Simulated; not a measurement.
# How long does r²SCAN take for Ag2HgSe2?

The system is a crystal of composition Ag2HgSe2. A run at the r²SCAN level (10 atoms, 8×4×4 k mesh) needed 5.4 min, on 1 thread of an Arm Neoverse V2, building on an earlier run.

Starting cell: 10 atoms, space group P2_1/c, edges of 4.183, 8.290 and 6.816 Å, angles of 90°, 107.1° and 90°, 22.59 Å³ per atom. Relaxation of cell and atoms, computed with an electronic-structure code. Further output: DOS, Bader charges, populations and fields on a grid. Settings: plane waves to 420 eV with PAW; a 6×2×4 k mesh; no spin polarisation; started from an earlier run. PBE took 5.6 min on 2 threads of an Arm Neoverse N1. Result: relaxed volume 23.66 Å³/atom, gap 0.14 eV.

Another cell: 10 atoms, space group P2_1/c, edges of 4.129, 8.182 and 6.727 Å, angles of 90°, 107.1° and 90°, 21.72 Å³ per atom. Single point with forces, stress, bands on a path, DOS, Bader charges, populations and fields on a grid, computed with an electronic-structure code. Settings: plane waves to 500 eV with PAW; an 8×4×4 k mesh; no spin polarisation; started from an earlier run. r²SCAN took 5.4 min on 1 thread of an Arm Neoverse V2. Result: gap 0.68 eV, pressure 5.0 GPa, largest force 0.707 eV/Å.

The forces show that the atoms are well away from equilibrium.

The r²SCAN run was launched with `dft run input.yaml --threads 1 --pin off --max-ram 2560MiB --backend cpu --events-out ev --progress --plain --runs-dir out`.

Each time is the wall time of a single run on a shared host, where other jobs can slow it. The program was a development build of December 2026, and later builds may differ in speed. Gaps are read on the k mesh, which can miss the band edges. Results belong to these settings; their convergence is not shown here.
